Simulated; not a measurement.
# Timings for C6O3S3W: PBE, PBE0 and more

C6O3S3W has 13 atoms, and is taken here with a charge of +1 and with spin multiplicity 2. A run at the PBE0-D4/def2-TZVP level (430 basis functions) needed 1.7 min, on 4 threads of an Arm Neoverse V2.

Neighbour distances: W–C 2.04 to 2.11 Å, C–S 1.56 Å, C–O 1.16 Å. Single points, run with an electronic-structure code. Settings: def2-TZVP (430 functions); unrestricted; no search from other starts; core potential. Each one ran with 4 threads of an Arm Neoverse V2.
- PBE-D4 (started from an earlier run): 52 s; energy −1715.03826 hartree
- r²SCAN-D4 (started from an earlier run): 2.3 min; energy −1715.69666 hartree
- PBE0-D4: 1.7 min; energy −1715.01922 hartree

No ratio to PBE-D4 is drawn for r²SCAN-D4 or PBE0-D4, because of different settings or a start from an earlier run.

The PBE0-D4 run was launched with `dft run in.yaml --threads 4 --pin off --events-out ev --progress --plain --max-ram 6963MiB`.

Each time is the wall time of a single run on a shared host, where other jobs can slow it. The times of the program are those of a development build of December 2026. The results hold for the settings shown, and need not be converged.
